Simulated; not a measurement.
C2H6BClSi at 8 levels of theory: results, times and hardware

C2H6BClSi (SMILES BC([SiH3])=CCl) has 11 atoms, and is taken here as neutral and with spin multiplicity 1. A run at the CCSD(T)/def2-TZVPP level (261 basis functions) finished in 2.9 min, on 4 threads of an Arm Neoverse V1.

Neighbour distances include: C–Cl 1.72 Å, Si–C 1.87 Å, C–C 1.34 Å, B–C 1.54 Å. Single points, computed with an electronic-structure code. Each one ran with 4 threads of an Arm Neoverse V1.

Method     Basis                       Energy (hartree)  Correlation energy (hartree)  HOMO–LUMO gap (eV)  Dipole (D)  Wall time  Notes
PBE-D4     def2-TZVPP (261 functions)  −853.88962        –                             3.47                1.11        3.1 s      also forces
r²SCAN-D4  def2-TZVPP (261 functions)  −854.25263        –                             3.90                1.07        6.0 s      also forces
PBE0-D4    def2-TZVPP (261 functions)  −853.97233        –                             5.47                –           4.4 s
ωB97M-V    def2-TZVPP (261 functions)  −854.27287        –                             9.57                1.00        15 s       also forces
ωB97X-V    def2-TZVPP (261 functions)  −854.23376        –                             9.84                –           9.5 s
B2PLYP     def2-TZVPP (261 functions)  −854.02430        –                             –                   –           7.0 s      13 frozen orbitals
MP2        def2-QZVPP (491 functions)  −853.18071        −0.78950                      –                   –           44 s       13 frozen orbitals
CCSD(T)    def2-TZVPP (261 functions)  −853.19410        −0.82922                      –                   –           2.9 min    13 frozen orbitals

With matching settings and hardware, r²SCAN-D4/def2-TZVPP took about 2.0 times as long as PBE-D4/def2-TZVPP, and ωB97M-V/def2-TZVPP about 4.9 times. No ratio to PBE-D4/def2-TZVPP is drawn for the other higher levels, since the runs differ in settings.

The CCSD(T)/def2-TZVPP run was launched with:
    dft run in.yaml --threads 4 --pin off --events-out ev --progress --plain --max-ram 10444MiB

Times are wall-clock times, each measured once on a shared host, where other jobs can slow it. The times of the program are those of a development build of December 2026. Unless noted, its times include a search for a lower state from other starts. Results belong to these settings; their convergence is not shown here.
